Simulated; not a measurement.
C4H5BCl2O at 3 levels of theory: results, times and hardware

C4H5BCl2O (SMILES CC1=[O+][B-](Cl)(Cl)C=C1) has 13 atoms, and is taken here as neutral and with spin multiplicity 1. A run at the CCSD(T)/def2-SVP level (145 basis functions) needed 33 s, on 4 threads of an Arm Neoverse V2. Every run below took under a minute.

Neighbour distances include: B–Cl 1.82 Å, C–O 1.26 Å, B–O 1.57 Å, C–C 1.35 to 1.48 Å. Single points, run with an electronic-structure code. Hardware for each run: 4 threads of an Arm Neoverse V2.

Method   Basis                       Energy (hartree)  Correlation energy (hartree)  Wall time  Notes
MP2      def2-TZVPP (340 functions)  −1174.49020       −1.34281                      11 s       16 frozen orbitals
CCSD(T)  def2-SVP (145 functions)    −1173.70328       −1.15295                      33 s       16 frozen orbitals

No cost ratio is given, since the runs differ in settings.

Another geometry was used too. Neighbour distances include: B–Cl 1.82 Å, C–O 1.26 Å, B–O 1.55 Å, C–C 1.35 to 1.48 Å. Single point, computed with an electronic-structure code. Settings: def2-SVP (145 functions); no search from other starts. r²SCAN-D4 took 2.1 s on 4 threads of an Arm Neoverse V2. Result: energy −1175.33246 hartree.

The CCSD(T)/def2-SVP run was launched with:
    dft run input.yaml --threads 4 --pin off --max-ram 7830MiB --events-out events.jsonl --progress --plain --runs-dir runs

Each time is the wall time of a single run on a shared host, where other jobs can slow it. The times of the program are those of a development build of December 2026. Unless noted, its times include a search for a lower state from other starts. Results belong to these settings; their convergence is not shown here.
